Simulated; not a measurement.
Timings for C6H6GeO: r²SCAN, CCSD(T) and more

C6H6GeO (SMILES C#Cc1coc[c]1[GeH3]) has 14 atoms, and is taken here as neutral and with spin multiplicity 1. A run at the CCSD(T)/def2-SVP level (160 basis functions) needed 2.3 min, on 2 threads of an Intel Xeon at 2.7 GHz. Every run below took under five minutes.

Neighbour distances include: Ge–C 1.93 Å, C–O 1.35 to 1.36 Å, C–C 1.22 to 1.45 Å, Ge–H 1.53 to 1.54 Å. Single points, run with an electronic-structure code. Each one ran with 2 threads of an Intel Xeon at 2.7 GHz.

Method   Basis                       Energy (hartree)  Correlation energy (hartree)  Wall time  Notes
MP2      def2-TZVPP (349 functions)  −2382.36091       −1.42017                      40 s       16 frozen orbitals
CCSD(T)  def2-SVP (160 functions)    −2381.60267       −1.26941                      2.3 min    16 frozen orbitals

No ratio is drawn from the two times, since the runs differ in settings.

Another geometry was used too. Neighbour distances include: Ge–C 1.93 Å, C–O 1.34 Å, C–C 1.20 to 1.43 Å, Ge–H 1.49 Å. Single point, run with an electronic-structure code. Settings: def2-SVP (160 functions); no search from other starts. r²SCAN-D4 took 5.7 s on 2 threads of an Intel Xeon at 2.7 GHz. Result: energy −2383.70429 hartree, HOMO–LUMO gap 4.69 eV.

The CCSD(T)/def2-SVP run was launched with:
    dft run input.yaml --threads 2 --pin off --max-ram 5220MiB --events-out events.jsonl --progress --plain --runs-dir runs

Each time is the wall time of a single run on a host shared with other jobs, which makes it rough. The program was a development build of December 2026, and later builds may differ in speed. Unless noted, its times include a search for a lower state from other starts. Results belong to these settings; their convergence is not shown here.
